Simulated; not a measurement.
Si3H4F2 at 4 levels of theory: results, times and hardware

Si3H4F2 (SMILES F[SiH]=[SiH][SiH2]F) has 9 atoms, and is taken here as neutral and with spin multiplicity 1. A run at the CCSD(T)/def2-SVP level (102 basis functions) took 7.8 s, on 2 threads of an AMD EPYC 7R43 (Zen 3). Every run below took under a minute.

Neighbour distances: Si–Si 2.20 to 2.34 Å, Si–F 1.63 Å, Si–H 1.49 to 1.50 Å. Single points, computed with an electronic-structure code. Hardware for each run: 2 threads of an AMD EPYC 7R43 (Zen 3).

Method   Basis                       Energy (hartree)  Correlation energy (hartree)  HOMO–LUMO gap (eV)  Dipole (D)  Wall time  Notes
PBE0     def2-TZVPD (245 functions)  −1070.19192       –                             3.90                1.77        11 s       also forces
MP2      def2-TZVPP (244 functions)  −1069.03313       −0.85532                      –                   –           7.2 s      17 frozen orbitals
CCSD(T)  def2-SVP (102 functions)    −1068.32472       −0.72270                      –                   –           7.8 s      17 frozen orbitals

No ratio to PBE0/def2-TZVPD is drawn for MP2/def2-TZVPP or CCSD(T)/def2-SVP, since the runs differ in settings.

Another geometry was used too. Neighbour distances: Si–Si 2.23 to 2.30 Å, Si–F 1.62 Å, Si–H 1.46 to 1.50 Å. Single point, run with an electronic-structure code. Settings: def2-SVP (102 functions); no search from other starts. r²SCAN-D4 took 2.3 s on 2 threads of an AMD EPYC 7R43 (Zen 3). Result: energy −1070.00145 hartree, HOMO–LUMO gap 2.47 eV.

The CCSD(T)/def2-SVP run was launched with:
    dft run input.yaml --threads 2 --pin off --max-ram 4350MiB --events-out events.jsonl --progress --plain --runs-dir runs

Times are wall-clock times, each measured once on a host shared with other jobs, which makes it rough. The times of the program are those of a development build of December 2026. Unless noted, its times include a search for a lower state from other starts. Results belong to these settings; their convergence is not shown here.
